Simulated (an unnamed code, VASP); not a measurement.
# How long does r²SCAN take for Sr2MoNiO6?

The system is a crystal of composition Sr2MoNiO6. A run at the r²SCAN level (10 atoms, 6×6×6 k mesh) finished in 20 min in VASP, with 1 MPI rank on an AMD EPYC (Zen 5).

Starting cell: 10 atoms, space group I4/m, edges of 5.566 Å, angles of 120.2°, 120.2° and 89.7°, 12.16 Å³ per atom. Relaxation of cell and atoms, run with the unnamed code. Further output: populations. Settings: plane waves to 420 eV with PAW; an 8×8×8 k mesh; spin-polarised; PBE. Result: relaxed volume 12.39 Å³/atom, gap 0.75 eV, net moment 2.00 μB.

Another cell: 10 atoms, space group I4/m, edges of 5.614, 5.614 and 5.631 Å, angles of 60.1°, 60.1° and 90°, 12.58 Å³ per atom. Single point with forces and stress, run with VASP 6.6.1. Settings: plane waves to 660 eV with PAW (Mo_sv, Ni, O, Sr_sv); a 6×6×6 k mesh; no spin polarisation. r²SCAN took 20 min with 1 MPI rank on an AMD EPYC (Zen 5). Result: no gap, pressure −7.4 GPa, largest force 0.228 eV/Å.

The time of r²SCAN includes a first step with PBE, which took 6.6 min.

Each step of the r²SCAN run was launched with `mpirun -np 1 vasp_std > vasp.out`.

Each time is the wall time of a single run on a host shared with other jobs, which makes it rough. The unnamed code was a development build of December 2026. Gaps are read on the k mesh, which can miss the band edges. Results belong to these settings; their convergence is not shown here.
